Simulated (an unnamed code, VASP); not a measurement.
# How long does r²SCAN take for Al2SnS4?

The system is a crystal of composition Al2SnS4. A relaxation of cell and atoms at the r²SCAN+rVV10 level (7 atoms, 6×6×6 k mesh) took 39 s in the unnamed code, on 4 threads of an Arm Neoverse V2.

Starting cell: 7 atoms, space group I-42m, edges of 5.612 Å, angles of 113.5°, 113.5° and 101.7°, 19.17 Å³ per atom. Relaxation of cell and atoms, computed with the unnamed code. Settings: plane waves to 500 eV with PAW; a 6×6×6 k mesh; no spin polarisation. r²SCAN+rVV10 took 39 s on 4 threads of an Arm Neoverse V2. Result: relaxed volume 20.25 Å³/atom, no gap.

Starting cell: 7 atoms, space group I-42m, edges of 6.883 Å, angles of 132.9°, 132.9° and 68.8°, 24.53 Å³ per atom. Relaxation of cell and atoms, run with VASP 6.6.1. Settings: plane waves to 500 eV with PAW (Al, S, Sn_d); a 6×6×6 k mesh; no spin polarisation; PBEsol. Result: relaxed volume 24.96 Å³/atom, gap 1.34 eV.

The r²SCAN+rVV10 run was launched with `dft run input.yaml --threads 4 --pin off --max-ram 4608MiB --backend cpu --events-out ev --progress --plain --runs-dir out`.

Times are wall-clock times, each measured once on a host shared with other jobs, which makes it rough. The unnamed code was a development build of December 2026, and later builds may differ in speed. Gaps are read on the k mesh, which can miss the band edges. The results hold for the settings shown, and need not be converged.
